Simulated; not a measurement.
# C3H11NSSi2: results and run times by method

C3H11NSSi2 (SMILES CS[SiH]1C[SiH2]CN1) has 18 atoms, and is taken here as neutral and with spin multiplicity 1. A run at the CCSD(T)/def2-SVP level (165 basis functions) finished in 52 s, on 4 threads of an Arm Neoverse V1. Every run below took under a minute.

Neighbour distances include: Si–S 2.16 Å, C–S 1.84 Å, Si–N 1.74 Å, Si–C 1.89 to 1.92 Å. Single points, computed with an electronic-structure code. Each one ran with 4 threads of an Arm Neoverse V1.
- MP2 (def2-TZVPP, 404 functions; 19 frozen orbitals): 16 s; energy −1151.17038 hartree, correlation energy −1.14946 hartree
- CCSD(T) (def2-SVP, 165 functions; 19 frozen orbitals): 52 s; energy −1150.51324 hartree, correlation energy −1.03435 hartree

No cost ratio is given, since the runs differ in settings.

Another geometry was used too. Neighbour distances include: Si–S 2.15 Å, C–S 1.82 Å, Si–N 1.70 Å, Si–C 1.90 to 1.91 Å. Single point, computed with an electronic-structure code. Settings: def2-SVP (165 functions); no search from other starts. r²SCAN-D4 took 3.3 s on 4 threads of an Arm Neoverse V1. Result: energy −1152.30729 hartree.

The CCSD(T)/def2-SVP run was launched with `dft run input.yaml --threads 4 --pin off --max-ram 7830MiB --events-out events.jsonl --progress --plain --runs-dir runs`.

Each time is the wall time of a single run on a shared host, where other jobs can slow it. The program was a development build of December 2026, and later builds may differ in speed. Unless noted, its times include a search for a lower state from other starts. Results belong to these settings; their convergence is not shown here.
